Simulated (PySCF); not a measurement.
# C5H10F2OSi: results and run times by method

C5H10F2OSi (SMILES FC(F)C[SiH]1CCCO1) has 19 atoms, and is taken here as neutral and with spin multiplicity 1. An NMR calculation at the PBE0/pcSseg-1 level (210 basis functions) finished in 31 s in PySCF, on 1 thread of an Intel Xeon 6975P-C (Granite Rapids). Every run below took under a minute.

Neighbour distances include: Si–O 1.68 Å, Si–C 1.88 to 1.90 Å, C–F 1.36 Å, C–O 1.42 Å. NMR calculations, run with PySCF 2.14.0 (with in-house routines). Settings: pcSseg-1 (210 functions); density fitting. Each one ran with 1 thread of an Intel Xeon 6975P-C (Granite Rapids).
- PBE0 (continuum solvent, tetrahydrofuran): 31 s; mean C shielding 133.2 ppm, mean H shielding 28.44 ppm, HOMO–LUMO gap 8.74 eV
- ωB97X-D: 40 s; mean C shielding 133.8 ppm, mean H shielding 28.72 ppm, HOMO–LUMO gap 12.43 eV

No cost ratio is given, since the runs differ in settings.

Each time is the wall time of a single run on a host shared with other jobs, which makes it rough. Results belong to these settings; their convergence is not shown here.
